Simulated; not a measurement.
# C3H6F2Se: results and run times by method

C3H6F2Se (SMILES FC(F)CC[SeH]) has 12 atoms, and is taken here as neutral and with spin multiplicity 1. A run at the CCSD(T)/def2-SVP level (132 basis functions) finished in 9.3 s, on 4 threads of an AMD EPYC 9R45 (Zen 5). Every run below took under ten seconds.

Neighbour distances include: C–Se 1.98 Å, C–F 1.37 to 1.38 Å, C–C 1.52 to 1.53 Å, Se–H 1.49 Å. Single points, computed with an electronic-structure code. Each one ran with 4 threads of an AMD EPYC 9R45 (Zen 5).

| Method | Basis | Energy (hartree) | Correlation energy (hartree) | Wall time | Notes |
| --- | --- | --- | --- | --- | --- |
| MP2 | def2-TZVPP (287 functions) | −2717.23502 | −1.28608 | 3.3 s | 14 frozen orbitals |
| CCSD(T) | def2-SVP (132 functions) | −2716.36862 | −1.09691 | 9.3 s | 14 frozen orbitals |

No cost ratio is given, since the runs differ in settings.

Another geometry was used too. Neighbour distances include: C–Se 1.99 Å, C–F 1.35 to 1.36 Å, C–C 1.52 Å, Se–H 1.44 Å. Single point, computed with an electronic-structure code. Settings: def2-SVP (132 functions); no search from other starts. r²SCAN-D4 took 0.68 s on 4 threads of an AMD EPYC 9R45 (Zen 5). Result: energy −2718.47158 hartree.

The CCSD(T)/def2-SVP run was launched with `dft run input.yaml --threads 4 --pin off --max-ram 7830MiB --events-out events.jsonl --progress --plain --runs-dir runs`.

Each time is the wall time of a single run on a host shared with other jobs, which makes it rough. The times of the program are those of a development build of December 2026. Unless noted, its times include a search for a lower state from other starts. Results belong to these settings; their convergence is not shown here.
